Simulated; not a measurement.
# RbIr2As2 at 2 levels of theory: results, times and hardware

The system is a crystal of composition RbIr2As2. A relaxation of cell and atoms at the r²SCAN level (5 atoms, 14×14×14 k mesh) took 7.6 min, on 1 thread of an Intel Xeon 6975P-C (Granite Rapids).

Starting cell: 5 atoms, space group I4/mmm, edges of 7.625 Å, angles of 149.1°, 149.1° and 44.2°, 23.27 Å³ per atom. Relaxations of cell and atoms, run with an electronic-structure code. Settings: a 14×14×14 k mesh; no spin polarisation.
- PBE (plane waves to 420 eV with PAW): 7.6 min on 1 thread of an Arm Neoverse N1; relaxed volume 23.34 Å³/atom, no gap
- r²SCAN (plane waves to 500 eV with PAW): 7.6 min on 1 thread of an Intel Xeon 6975P-C (Granite Rapids); relaxed volume 22.78 Å³/atom, no gap

No ratio is drawn from the two times, since the runs differ in hardware and settings.

The r²SCAN run was launched with `dft run input.yaml --threads 1 --pin off --max-ram 2560MiB --backend cpu --events-out ev --progress --plain --runs-dir out`.

Each time is the wall time of a single run on a host shared with other jobs, which makes it rough. The program was a development build of December 2026, and later builds may differ in speed. Results belong to these settings; their convergence is not shown here.
